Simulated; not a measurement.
# How long does r²SCAN take for CH3CaMgS?

CH3CaMgS has 7 atoms, and is taken here with a charge of −1 and with spin multiplicity 1. A run at the r²SCAN-D4/def2-SVPD level (119 basis functions) finished in 3.3 s, on 2 threads of an Arm Neoverse V2.

Neighbour distances include: Ca–S 2.79 Å, Ca–Mg 2.87 Å, Ca–C 2.93 Å, C–S 1.70 Å. Single points, computed with an electronic-structure code. Each one ran with 2 threads of an Arm Neoverse V2.

| Method | Basis | Energy (hartree) | Wall time | Notes |
| --- | --- | --- | --- | --- |
| r²SCAN-D4 | def2-SVPD (119 functions) | −1315.27915 | 3.3 s | no search from other starts |
| HF | STO-3G (39 functions) | −1299.04643 | 0.18 s |  |

No cost ratio is given, since the runs differ in settings.

The r²SCAN-D4/def2-SVPD run was launched with `dft run input.yaml --threads 2 --pin off --max-ram 4350MiB --events-out events.jsonl --progress --plain --runs-dir runs`.

Times are wall-clock times, each measured once on a host shared with other jobs, which makes it rough. The times of the program are those of a development build of December 2026. Unless noted, its times include a search for a lower state from other starts. Results belong to these settings; their convergence is not shown here.
